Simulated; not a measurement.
# How long does CCSD(T) take for C5H5ClF2O?

C5H5ClF2O (SMILES O=C=C(CCl)CC(F)F) has 14 atoms, and is taken here as neutral and with spin multiplicity 1. A run at the CCSD(T)/def2-SVP level (155 basis functions) finished in 49 s, on 4 threads of an Arm Neoverse V2. Every run below took under a minute.

Neighbour distances include: C–Cl 1.83 Å, C–F 1.36 Å, C–O 1.16 Å, C–C 1.32 to 1.52 Å. Single points, computed with an electronic-structure code. Hardware for each run: 4 threads of an Arm Neoverse V2.
- MP2 (def2-TZVPP, 360 functions; 13 frozen orbitals): 11 s; energy −927.38275 hartree, correlation energy −1.71657 hartree
- CCSD(T) (def2-SVP, 155 functions; 13 frozen orbitals): 49 s; energy −926.38973 hartree, correlation energy −1.43804 hartree

No cost ratio is given, since the runs differ in settings.

Another geometry was used too. Neighbour distances include: C–Cl 1.81 Å, C–F 1.35 to 1.36 Å, C–O 1.16 Å, C–C 1.30 to 1.53 Å. Single point, computed with an electronic-structure code. Settings: def2-SVP (155 functions); no search from other starts. r²SCAN-D4 took 1.9 s on 4 threads of an Arm Neoverse V2. Result: energy −927.86407 hartree.

The CCSD(T)/def2-SVP run was launched with `dft run input.yaml --threads 4 --pin off --max-ram 7830MiB --events-out events.jsonl --progress --plain --runs-dir runs`.

Each time is the wall time of a single run on a host shared with other jobs, which makes it rough. The times of the program are those of a development build of December 2026. Unless noted, its times include a search for a lower state from other starts. Results belong to these settings; their convergence is not shown here.
